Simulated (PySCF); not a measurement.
# What PBE and PBE0 cost for C3H7ClO2S

C3H7ClO2S (SMILES CC(C)S(=O)(=O)Cl) has 14 atoms, and is taken here as neutral and with spin multiplicity 1. An NMR calculation at the PBE0/pcSseg-1 level (168 basis functions) took 27 s in PySCF, on 1 thread of an Arm Neoverse V1.

Neighbour distances include: S–Cl 2.11 Å, S–O 1.45 Å, C–S 1.81 Å, C–C 1.51 Å. NMR calculations, run with PySCF 2.14.0 (with in-house routines). Settings: pcSseg-1 (168 functions); density fitting. Each run used 1 thread of an Arm Neoverse V1.
- OPBE: 31 s; mean C shielding 149.8 ppm, mean H shielding 29.53 ppm, HOMO–LUMO gap 4.89 eV
- PBE: 29 s; mean C shielding 142.2 ppm, mean H shielding 29.49 ppm, HOMO–LUMO gap 4.78 eV
- CAM-B3LYP: 24 s; mean C shielding 146.1 ppm, mean H shielding 29.64 ppm, HOMO–LUMO gap 9.71 eV
- LC-ωPBE: 36 s; mean C shielding 154.2 ppm, mean H shielding 29.68 ppm, HOMO–LUMO gap 12.31 eV
- PBE0: 27 s; mean C shielding 148.4 ppm, mean H shielding 29.57 ppm, HOMO–LUMO gap 7.22 eV

On like hardware and at like settings, CAM-B3LYP took about 0.83 times as long as PBE. A ratio under one can come from fewer iterations or a quieter host. No ratio to PBE is drawn for LC-ωPBE or PBE0, because of possibly different loads on the hosts.

Times are wall-clock times, each measured once on a shared host, where other jobs can slow it. Results belong to these settings; their convergence is not shown here.
